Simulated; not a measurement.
# How long does CCSD(T) take for CH3ClGeO?

CH3ClGeO (SMILES O=[CH][GeH2][Cl]) has 7 atoms, and is taken here as neutral and with spin multiplicity 1. A run at the CCSD(T)/def2-TZVPP level (194 basis functions) needed 1.8 min, on 2 threads of an Arm Neoverse V2. Every run below took under five minutes.

Neighbour distances include: Ge–Cl 2.16 Å, Ge–C 2.01 Å, C–O 1.20 Å, Ge–H 1.53 Å. Single points, run with an electronic-structure code. Each one ran with 2 threads of an Arm Neoverse V2.

| Method | Basis | Energy (hartree) | Correlation energy (hartree) | HOMO–LUMO gap (eV) | Dipole (D) | Wall time | Notes |
| --- | --- | --- | --- | --- | --- | --- | --- |
| BLYP-D4 | def2-TZVPP (194 functions) | −2652.45076 | – | 3.01 | – | 2.4 s |  |
| revPBE-D4 | def2-TZVPP (194 functions) | −2652.14918 | – | 3.00 | – | 2.3 s |  |
| B97M-V | def2-TZVPP (194 functions) | −2651.88227 | – | 3.63 | – | 12 s |  |
| r²SCAN-D4 | def2-TZVPP (194 functions) | −2652.31235 | – | 3.42 | 0.41 | 6.0 s | also forces |
| CAM-B3LYP-D4 | def2-TZVPP (194 functions) | −2652.50350 | – | 8.10 | – | 4.3 s |  |
| HSE06-D4 | def2-TZVPP (194 functions) | −2651.86012 | – | 4.71 | – | 4.0 s |  |
| PBE0-D4 | def2-TZVPP (194 functions) | −2651.87303 | – | 5.50 | – | 3.6 s |  |
| B2PLYP | def2-TZVPP (194 functions) | −2651.83043 | – | – | – | 6.5 s | 16 frozen orbitals |
| MP2 | def2-QZVPP (363 functions) | −2650.61974 | −1.13788 | – | – | 22 s | 16 frozen orbitals |
| RPA@PBE | def2-TZVPP (194 functions) | −2650.66974 | −1.31434 | – | – | 6.0 s | 16 frozen orbitals |
| CCSD(T) | def2-TZVPP (194 functions) | −2650.31214 | −0.89032 | – | – | 1.8 min | 16 frozen orbitals |

At the same numerical settings on the same kind of machine, B2PLYP/def2-TZVPP took about 2.8 times as long as BLYP-D4/def2-TZVPP, RPA@PBE/def2-TZVPP about 2.6 times and CCSD(T)/def2-TZVPP about 46 times. No ratio to BLYP-D4/def2-TZVPP is drawn for r²SCAN-D4/def2-TZVPP or MP2/def2-QZVPP, since the runs differ in settings.

The CCSD(T)/def2-TZVPP run was launched with `dft run in.yaml --threads 2 --pin off --events-out ev --progress --plain --max-ram 4352MiB`.

Times are wall-clock times, each measured once on a host shared with other jobs, which makes it rough. The times of the program are those of a development build of December 2026. Unless noted, its times include a search for a lower state from other starts. Results belong to these settings; their convergence is not shown here.
